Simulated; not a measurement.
How long does r²SCAN take for Fe2Co3?

The system is a crystal of composition Fe2Co3. A run at the r²SCAN level (5 atoms, 12×12×12 k mesh) finished in 2.7 min, on 4 threads of an Arm Neoverse V1.

Cell: 5 atoms, space group R-3m, edges of 4.688 Å, angles of 50.7°, 11.37 Å³ per atom. Single points with forces, stress, bands on a path, DOS, Bader charges, populations and fields on a grid, run with an electronic-structure code. Settings: a 12×12×12 k mesh; spin-polarised. Hardware for each run: 4 threads of an Arm Neoverse V1.

Method  Basis        Gap (eV)  Pressure (GPa)  Largest force (eV/Å)  Net moment (μB)  Wall time  Notes
PBE     PAW, 420 eV  none      0.0             0.002                 10.48            55 s       started from an earlier run
r²SCAN  PAW, 500 eV  none      −1.5            0.192                 11.33            2.7 min

No ratio is drawn from the two times, since the runs differ in settings.

The r²SCAN run was launched with:
    dft run input.yaml --threads 4 --pin off --max-ram 8192MiB --backend cpu --events-out ev --progress --plain --runs-dir out

Times are wall-clock times, each measured once on a shared host, where other jobs can slow it. The program was a development build of December 2026, and later builds may differ in speed. With spin, its times can include a search for a lower state. Some runs may not have reached the lowest state. The results hold for the settings shown, and need not be converged.
